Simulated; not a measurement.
# The cost of calculations on ZnInSi2H5

ZnInSi2H5 has 9 atoms, and is taken here as neutral and with spin multiplicity 1. A run at the r²SCAN-D4/def2-SVP level (118 basis functions) took 1.9 s, on 2 threads of an Intel Xeon 6975P-C (Granite Rapids). Every run below took under ten seconds.

Neighbour distances include: In–Si 2.90 Å, Zn–Si 2.44 Å, Si–Si 2.36 Å, Zn–H 1.49 to 1.62 Å. No bond of normal length joins ZnInSi2H4 and H, which come within 2.26 Å. Single points, computed with an electronic-structure code. Each run used 2 threads of an Intel Xeon 6975P-C (Granite Rapids).

| Method | Basis | Energy (hartree) | HOMO–LUMO gap (eV) | Wall time | Notes |
| --- | --- | --- | --- | --- | --- |
| r²SCAN-D4 | def2-SVP (118 functions) | −2550.94010 | 1.29 | 1.9 s | no search from other starts; core potential |
| HF | STO-3G (68 functions) | −8013.95509 | – | 5.7 s |  |

No ratio is drawn from the two times, since the runs differ in settings.

The r²SCAN-D4/def2-SVP run was launched with `dft run input.yaml --threads 2 --pin off --max-ram 4350MiB --events-out events.jsonl --progress --plain --runs-dir runs`.

Each time is the wall time of a single run on a shared host, where other jobs can slow it. The program was a development build of December 2026, and later builds may differ in speed. Unless noted, its times include a search for a lower state from other starts. Results belong to these settings; their convergence is not shown here.
